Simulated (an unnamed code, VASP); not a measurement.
# CrSBr at 4 levels of theory: results, times and hardware

The system is a crystal of composition CrSBr.

Starting cell: 6 atoms, space group Pmmn, edges of 3.511, 4.746 and 7.916 Å, angles of 90°, 21.98 Å³ per atom. Relaxations of cell and atoms, computed with the unnamed code. Further output: populations and fields on a grid. Settings: an 8×6×4 k mesh; spin-polarised; total moment held.
- LDA (plane waves to 420 eV with PAW): 48 s on 4 threads of an Intel Xeon Platinum 8488C (Sapphire Rapids); relaxed volume 20.72 Å³/atom, gap 0.11 eV, net moment 6.00 μB
- PBEsol-D3(BJ) (plane waves to 420 eV with PAW): 2.8 min on 4 threads of an AMD EPYC 7R43 (Zen 3); relaxed volume 20.72 Å³/atom, gap 0.13 eV, net moment 6.00 μB
- r²SCAN-D3(BJ) (plane waves to 500 eV with PAW): 3.0 min on 4 threads of an AMD EPYC 7R13 (Zen 3); relaxed volume 22.10 Å³/atom, gap 0.91 eV, net moment 6.00 μB

No ratio to LDA is drawn for r²SCAN-D3(BJ), since the runs differ in hardware and settings.

Another cell: 6 atoms, space group Pmmn, edges of 3.500, 4.750 and 7.940 Å, angles of 90°, 22.00 Å³ per atom. Single point with forces, stress and populations, run with VASP 6.6.1. Settings: plane waves to 400 eV with PAW (Br, Cr_pv, S); a 4×3×2 k mesh; spin-polarised. HSE06 result: gap 1.81 eV, pressure 1.2 GPa, largest force 0.165 eV/Å, net moment 6.00 μB.

Each step of the HSE06 run was launched with `mpirun -np 4 vasp_std > vasp.out`.

Each time is the wall time of a single run on a shared host, where other jobs can slow it. The unnamed code was a development build of December 2026, and later builds may differ in speed. With spin, its times can include a search for a lower state. Gaps are read on the k mesh, which can miss the band edges. Some runs may not have reached the lowest state. Results belong to these settings; their convergence is not shown here.
